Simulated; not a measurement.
# What PBE and PBE0 cost for AlN2H6Br

AlN2H6Br has 10 atoms, and is taken here as neutral and with spin multiplicity 1. A geometry optimisation at the PBE0/def2-SVP level (108 basis functions) finished in 49 s, on 2 threads of an Intel Xeon Platinum 8488C (Sapphire Rapids).

Neighbour distances at the start: Al–N 1.77 Å, Br–H 1.50 Å, Al–H 1.57 Å, N–H 1.01 Å. No bond of normal length joins AlN2H5 and HBr, which come within 1.86 Å. Geometry optimisation, computed with an electronic-structure code. Settings: def2-SVP (108 functions). PBE0 took 49 s on 2 threads of an Intel Xeon Platinum 8488C (Sapphire Rapids). Result: energy −2928.74712 hartree, dipole 3.23 D.

Neighbour distances at the start: Al–N 1.78 Å, Br–H 1.51 Å, Al–H 1.57 Å, N–H 1.02 Å. No bond of normal length joins AlN2H5 and HBr, which come within 1.86 Å. Geometry optimisation, run with an electronic-structure code. Settings: def2-SVP (108 functions). PBE-D4 took 8.8 s on 4 threads of an Arm Neoverse V2. Result: energy −2928.62704 hartree, dipole 2.68 D.

The PBE0 run was launched with `dft run input.yaml --threads 2 --pin off --max-ram 3072MiB --backend cpu --events-out ev --progress --plain --runs-dir out`.

Each time is the wall time of a single run on a host shared with other jobs, which makes it rough. The program was a development build of December 2026, and later builds may differ in speed. Unless noted, its times include a search for a lower state from other starts. The results hold for the settings shown, and need not be converged.
